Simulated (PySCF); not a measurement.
# How long does PBE0 take for C7H6?

C7H6 (SMILES C#CC1=CC1=CC) has 13 atoms, and is taken here as neutral and with spin multiplicity 1. A TDDFT calculation at the PBE0/def2-SVPD level (188 basis functions) finished in 20 s in PySCF, on 1 thread of an Arm Neoverse V2. Every run below took under a minute.

Neighbour distances: C–C 1.21 to 1.50 Å, C–H 1.05 to 1.09 Å. TDDFT calculations with polarisability, computed with PySCF 2.14.0 (with in-house routines). Settings: density fitting. Each one ran with 1 thread of an Arm Neoverse V2.
- BP86 (IGLO-II, 190 functions; 1 singlet and 2 triplets; continuum solvent, acetonitrile): 11 s; lowest singlet excitation 2.88 eV, HOMO–LUMO gap 2.44 eV
- PBE0 (def2-SVPD, 188 functions; 6 singlets and 2 triplets; also fields on a grid): 20 s; lowest singlet excitation 3.32 eV, HOMO–LUMO gap 4.19 eV

No cost ratio is given, since the runs differ in settings.

Times are wall-clock times, each measured once on a host shared with other jobs, which makes it rough. Results belong to these settings; their convergence is not shown here.
